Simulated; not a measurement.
What PBE and CCSD(T) cost for Si2H7OBr

Si2H7OBr has 11 atoms, and is taken here as neutral and with spin multiplicity 1. A run at the CCSD(T)/def2-TZVPP level (261 basis functions) finished in 88 s, on 8 threads of an AMD EPYC 7B13 (Zen 3).

Neighbour distances: Si–O 1.63 to 1.64 Å, Br–H 1.42 Å, Si–H 1.48 to 1.49 Å. No bond of normal length joins Si2H6O and HBr, which come within 2.14 Å. The geometry need not be a minimum. Single points, run with an electronic-structure code. Hardware for each run: 8 threads of an AMD EPYC 7B13 (Zen 3).

Method     Basis                       Energy (hartree)  Correlation energy (hartree)  HOMO–LUMO gap (eV)  Wall time  Notes
LDA        def2-TZVPP (261 functions)  −3226.20494       –                             –                   0.85 s
PBE-D4     def2-TZVPP (261 functions)  −3231.91565       –                             –                   1.1 s
B97M-V     def2-TZVPP (261 functions)  −3232.06600       –                             –                   4.1 s
r²SCAN-D4  def2-TZVPP (261 functions)  −3232.59090       –                             –                   2.2 s
HF         STO-3G (48 functions)       −3193.78883       –                             –                   0.15 s
B3LYP-D4   def2-TZVPP (261 functions)  −3232.79561       –                             –                   1.8 s
PBE0-D4    def2-TZVPP (261 functions)  −3232.07167       –                             8.30                2.0 s
ωB97M-V    def2-TZVPP (261 functions)  −3232.47043       –                             –                   4.2 s
B2PLYP     def2-TZVPP (261 functions)  −3232.02263       –                             –                   3.1 s      20 frozen orbitals
MP2        def2-QZVPP (496 functions)  −3230.57988       −1.14073                      –                   13 s       20 frozen orbitals
RPA@PBE    def2-TZVPP (261 functions)  −3230.62855       −1.32536                      –                   2.8 s      20 frozen orbitals
CCSD(T)    def2-TZVPP (261 functions)  −3230.22844       −0.86208                      –                   88 s       20 frozen orbitals

At the same numerical settings on the same kind of machine, B2PLYP/def2-TZVPP took about 2.8 times as long as PBE-D4/def2-TZVPP, RPA@PBE/def2-TZVPP about 2.5 times and CCSD(T)/def2-TZVPP about 80 times. No ratio to PBE-D4/def2-TZVPP is drawn for MP2/def2-QZVPP, since the runs differ in settings.

The CCSD(T)/def2-TZVPP run was launched with:
    dft run in.yaml --threads 8 --pin off --events-out ev --progress --plain --max-ram 19148MiB

Each time is the wall time of a single run on a shared host, where other jobs can slow it. The times of the program are those of a development build of December 2026. Unless noted, its times include a search for a lower state from other starts. Results belong to these settings; their convergence is not shown here.
